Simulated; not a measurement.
How long does HSE06 take for Si32H4O4?

The system is a slab of composition Si32H4O4. A run at the HSE06 level (40 atoms, 4×3×1 k mesh) finished in 22 s, on one NVIDIA GB200 GPU and 8 threads of an Arm Neoverse V2. Every run below took under a minute.

Cell: 40 atoms, edges of 3.842, 5.433 and 44.312 Å, angles of 90°. Single point with forces, populations and analysis of states, run with an electronic-structure code. Settings: plane waves to 420 eV with PAW; a 4×3×1 k mesh; no spin polarisation. HSE06 took 22 s on one NVIDIA GB200 GPU and 8 threads of an Arm Neoverse V2. Result: gap 1.35 eV, largest force 0.805 eV/Å.

The forces show that the atoms are well away from equilibrium.

Starting cell: 40 atoms, edges of 3.842, 5.433 and 44.312 Å, angles of 90°. Its atoms' positions may differ from those above. Relaxation of the atoms, computed with an electronic-structure code. Further output: populations. Settings: plane waves to 420 eV with PAW; a 6×4×1 k mesh; no spin polarisation. PBEsol took 25 s on one NVIDIA GB200 GPU and 8 threads of an Arm Neoverse V2. Result: gap 0.63 eV.

The HSE06 run was launched with:
    dft run in.yaml --threads 8 --pin off --max-ram 118750MiB --runs-dir r --events-out ev --progress --plain --backend cuda --devices 0, --max-vram 170GiB

Each time is the wall time of a single run on a shared host, where other jobs can slow it. Other jobs may have used the GPU too. The program was a development build of December 2026, and later builds may differ in speed. Gaps lie between the cell's highest filled and lowest empty level on the k mesh. The results hold for the settings shown, and need not be converged.
